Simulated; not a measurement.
How long does CCSD(T) take for GaGeH5SO?

GaGeH5SO has 9 atoms, and is taken here as neutral and with spin multiplicity 1. A run at the CCSD(T)/def2-TZVPP level (239 basis functions) finished in 3.9 min, on 4 threads of an Arm Neoverse V1. Every run below took under five minutes.

Neighbour distances include: Ga–Ge 2.95 Å, Ge–S 2.15 Å, Ga–S 2.33 Å, Ge–O 1.87 Å. Single points, computed with an electronic-structure code. Each one ran with 4 threads of an Arm Neoverse V1.

Method     Basis                       Energy (hartree)  Correlation energy (hartree)  HOMO–LUMO gap (eV)  Dipole (D)  Wall time  Notes
LDA        def2-TZVPP (239 functions)  −4470.28058       –                             3.55                –           1.6 s
revPBE-D4  def2-TZVPP (239 functions)  −4478.02472       –                             3.82                –           2.7 s
B97M-V     def2-TZVPP (239 functions)  −4477.53437       –                             4.31                –           12 s
r²SCAN-D4  def2-TZVPP (239 functions)  −4478.32852       –                             4.32                3.53        7.0 s      also forces
BHLYP-D4   def2-TZVPP (239 functions)  −4478.33327       –                             7.60                –           5.0 s
HSE06-D4   def2-TZVPP (239 functions)  −4477.66673       –                             4.98                –           4.9 s
PBE0-D4    def2-TZVPP (239 functions)  −4477.67832       –                             5.74                –           4.7 s
PBE-QIDH   def2-TZVPP (239 functions)  −4476.91706       –                             –                   –           7.5 s      24 frozen orbitals
MP2        def2-QZVPP (455 functions)  −4475.60651       −1.45596                      –                   –           30 s       24 frozen orbitals
RPA@PBE    def2-TZVPP (239 functions)  −4475.41366       −1.44857                      –                   –           6.0 s      24 frozen orbitals
CCSD(T)    def2-TZVPP (239 functions)  −4475.02547       −0.97195                      –                   –           3.9 min    24 frozen orbitals

With matching settings and hardware, PBE-QIDH/def2-TZVPP took about 4.7 times as long as LDA/def2-TZVPP, RPA@PBE/def2-TZVPP about 3.8 times and CCSD(T)/def2-TZVPP about 150 times. No ratio to LDA/def2-TZVPP is drawn for r²SCAN-D4/def2-TZVPP or MP2/def2-QZVPP, since the runs differ in settings.

The CCSD(T)/def2-TZVPP run was launched with:
    dft run in.yaml --threads 4 --pin off --events-out ev --progress --plain --max-ram 10444MiB

Times are wall-clock times, each measured once on a host shared with other jobs, which makes it rough. The times of the program are those of a development build of December 2026. Unless noted, its times include a search for a lower state from other starts. Results belong to these settings; their convergence is not shown here.
